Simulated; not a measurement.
# Timings for GeSi2NH9: r²SCAN and PBE0

GeSi2NH9 (SMILES [SiH3][N]([SiH3])[GeH3]) has 13 atoms, and is taken here as neutral and with spin multiplicity 3, which need not be its ground state. A run at the PBE0/def2-TZVPD level (258 basis functions) needed 22 s, on 2 threads of an Intel Xeon at 2.7 GHz. Every run below took under a minute.

Neighbour distances: Ge–N 1.88 Å, Si–N 1.76 Å, Ge–H 1.54 Å, Si–H 1.49 to 1.50 Å. Single point, run with an electronic-structure code. Settings: def2-TZVPD (258 functions); unrestricted. PBE0 took 22 s on 2 threads of an Intel Xeon at 2.7 GHz. Result: energy −2715.45884 hartree.

Another geometry was used too. Neighbour distances: Ge–N 1.83 Å, Si–N 1.74 Å, Ge–H 1.50 to 1.51 Å, Si–H 1.46 to 1.47 Å. Single point, run with an electronic-structure code. Settings: def2-SVP (127 functions); unrestricted; no search from other starts. r²SCAN-D4 took 4.8 s on 2 threads of an Intel Xeon at 2.7 GHz. Result: energy −2715.40000 hartree.

The PBE0/def2-TZVPD run was launched with `dft run input.yaml --threads 2 --pin off --max-ram 4350MiB --events-out events.jsonl --progress --plain --runs-dir runs`.

Times are wall-clock times, each measured once on a host shared with other jobs, which makes it rough. The times of the program are those of a development build of December 2026. Unless noted, its times include a search for a lower state from other starts. The results hold for the settings shown, and need not be converged.
